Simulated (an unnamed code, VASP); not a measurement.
# Timings for K2CO3: r²SCAN

The system is a crystal of composition K2CO3. A relaxation of cell and atoms at the r²SCAN+rVV10 level (6 atoms, 6×6×6 k mesh) finished in 20 min in VASP, with 1 MPI rank on an Intel Xeon.

Starting cell: 6 atoms, space group R-3m, edges of 4.347 Å, angles of 73.5°, 12.28 Å³ per atom. Relaxation of cell and atoms, run with VASP 6.6.1. Settings: plane waves to 660 eV with PAW (C, K_sv, O); a 6×6×6 k mesh; no spin polarisation. r²SCAN+rVV10 took 20 min with 1 MPI rank on an Intel Xeon. Result: relaxed volume 12.45 Å³/atom, no gap.

The time of r²SCAN+rVV10 includes a first relaxation with PBE, which took 2.7 min.

Starting cell: 6 atoms, space group R-3m, edges of 4.918 Å, angles of 64.5°, 15.39 Å³ per atom. Relaxation of cell and atoms, computed with the unnamed code. Settings: plane waves to 420 eV with PAW; a 6×6×6 k mesh; no spin polarisation; PBEsol. Result: relaxed volume 12.28 Å³/atom, no gap.

Each step of the r²SCAN+rVV10 run was launched with `mpirun -np 1 vasp_std > vasp.out`.

Times are wall-clock times, each measured once on a host shared with other jobs, which makes it rough. The results hold for the settings shown, and need not be converged.
